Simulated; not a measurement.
# How long does HSE06 take for CdB63N63?

The system is a supercell of composition CdB63N63 with a charge of +2 per cell. A run at the HSE06 level (127 atoms, 1×1×1 shifted k mesh) took 52 s, on one NVIDIA H100 GPU and 4 threads of an AMD EPYC 7R13 (Zen 3), building on an earlier run. Every run below took under a minute.

Cell: 127 atoms, edges of 10.251 Å, angles of 60°, 6.00 Å³ per atom. Single points with forces, run with an electronic-structure code. Settings: spin-polarised; total moment held. Each one ran with one NVIDIA H100 GPU and 4 threads of an AMD EPYC 7R13 (Zen 3).
- PBE (plane waves to 420 eV with PAW (an earlier set); 2×2×2 shifted mesh; started from an earlier run; also populations, field gradients and analysis of states): 22 s; gap 0.06 eV, largest force 0.508 eV/Å, net moment 2.00 μB
- r²SCAN (plane waves to 500 eV with PAW (an earlier set); 1×1×1 shifted mesh): 5.5 s; gap 0.38 eV, largest force 0.225 eV/Å, net moment 2.00 μB
- HSE06 (plane waves to 420 eV with PAW (an earlier set); 1×1×1 shifted mesh; started from an earlier run; also populations, field gradients and analysis of states): 52 s; gap 0.79 eV, largest force 0.524 eV/Å, net moment 2.00 μB

No ratio to PBE is drawn for r²SCAN or HSE06, since the runs differ in settings. At one k point in this cell, the results of HSE06 may be off.

Each time is the wall time of a single run on a shared host, where other jobs can slow it. Other jobs may have used the GPU too. The program was a development build of December 2026, and later builds may differ in speed. With spin, its times can include a search for a lower state. Gaps lie between the cell's highest filled and lowest empty level on the k mesh. The 1×1×1 mesh is coarse, and a denser one would cost more. The results hold for the settings shown, and need not be converged.
